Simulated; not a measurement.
# The cost of calculations on Al2GeH5F

Al2GeH5F has 9 atoms, and is taken here as neutral and with spin multiplicity 1. A run at the r²SCAN-D4/def2-SVP level (107 basis functions) finished in 2.5 s, on 2 threads of an Arm Neoverse V1. Every run below took under ten seconds.

Neighbour distances include: Al–Ge 2.54 to 2.57 Å, Al–Al 2.72 Å, Al–F 1.66 Å, Ge–H 1.89 Å. Single points, run with an electronic-structure code. Hardware for each run: 2 threads of an Arm Neoverse V1.

| Method | Basis | Energy (hartree) | Wall time | Notes |
| --- | --- | --- | --- | --- |
| r²SCAN-D4 | def2-SVP (107 functions) | −2664.14823 | 2.5 s | no search from other starts |
| HF | STO-3G (46 functions) | −2630.65211 | 0.42 s |  |

No cost ratio is given, since the runs differ in settings.

The r²SCAN-D4/def2-SVP run was launched with `dft run input.yaml --threads 2 --pin off --max-ram 4350MiB --events-out events.jsonl --progress --plain --runs-dir runs`.

Times are wall-clock times, each measured once on a shared host, where other jobs can slow it. The program was a development build of December 2026, and later builds may differ in speed. Unless noted, its times include a search for a lower state from other starts. Results belong to these settings; their convergence is not shown here.
